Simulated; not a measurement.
# How long does r²SCAN take for CH7AlSi2?

CH7AlSi2 has 11 atoms, and is taken here as neutral and with spin multiplicity 1. A run at the r²SCAN-D4/def2-SVP level (103 basis functions) took 1.2 s, on 2 threads of an Intel Xeon 6975P-C (Granite Rapids). Every run below took under ten seconds.

Neighbour distances include: Al–Si 2.45 to 2.56 Å, Si–C 1.81 Å, Al–C 2.23 Å, Al–H 1.63 to 1.66 Å. No bond of normal length joins CH5AlSi2, H and H, which come within 0.81 Å. Single points, run with an electronic-structure code. Each run used 2 threads of an Intel Xeon 6975P-C (Granite Rapids).
- r²SCAN-D4 (def2-SVP, 103 functions; no search from other starts): 1.2 s; energy −863.07418 hartree, HOMO–LUMO gap 0.47 eV
- HF (STO-3G, 39 functions): 0.18 s; energy −851.27540 hartree

No cost ratio is given, since the runs differ in settings.

The r²SCAN-D4/def2-SVP run was launched with `dft run input.yaml --threads 2 --pin off --max-ram 4350MiB --events-out events.jsonl --progress --plain --runs-dir runs`.

Times are wall-clock times, each measured once on a shared host, where other jobs can slow it. The program was a development build of December 2026, and later builds may differ in speed. Unless noted, its times include a search for a lower state from other starts. Results belong to these settings; their convergence is not shown here.
